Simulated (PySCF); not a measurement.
# How long does HSE06 take for C4H9?

C4H9 (SMILES [CH2-]C(C)C) has 13 atoms, and is taken here with a charge of −1 and with spin multiplicity 1. A run at the HSE06/ma-def2-TZVP level (194 basis functions) took 17 s in PySCF, on 1 thread of an Arm Neoverse V2.

Neighbour distances: C–C 1.51 to 1.55 Å, C–H 1.10 to 1.12 Å. Single points, run with PySCF 2.14.0 (with in-house routines). Settings: ma-def2-TZVP (194 functions); density fitting. Hardware for each run: 1 thread of an Arm Neoverse V2.

| Method | Energy (hartree) | HOMO–LUMO gap (eV) | Wall time |
| --- | --- | --- | --- |
| OPBE | −157.76731 | 0.60 | 16 s |
| PBE-D3(BJ) | −157.61735 | 0.76 | 15 s |
| HSE06 | −157.64630 | 1.25 | 17 s |
| PBE0-D3(BJ) | −157.63993 | 1.88 | 7.5 s |
| ωB97X-D3(BJ) | −157.93047 | 4.95 | 9.6 s |

At the same numerical settings on the same kind of machine, PBE0-D3(BJ) took about 0.49 times as long as PBE-D3(BJ). A ratio under one can come from fewer iterations or a quieter host. The highest filled level lies above zero in at least one run, where the extra charge is then held only by the finite basis.

Each time is the wall time of a single run on a host shared with other jobs, which makes it rough. Results belong to these settings; their convergence is not shown here.
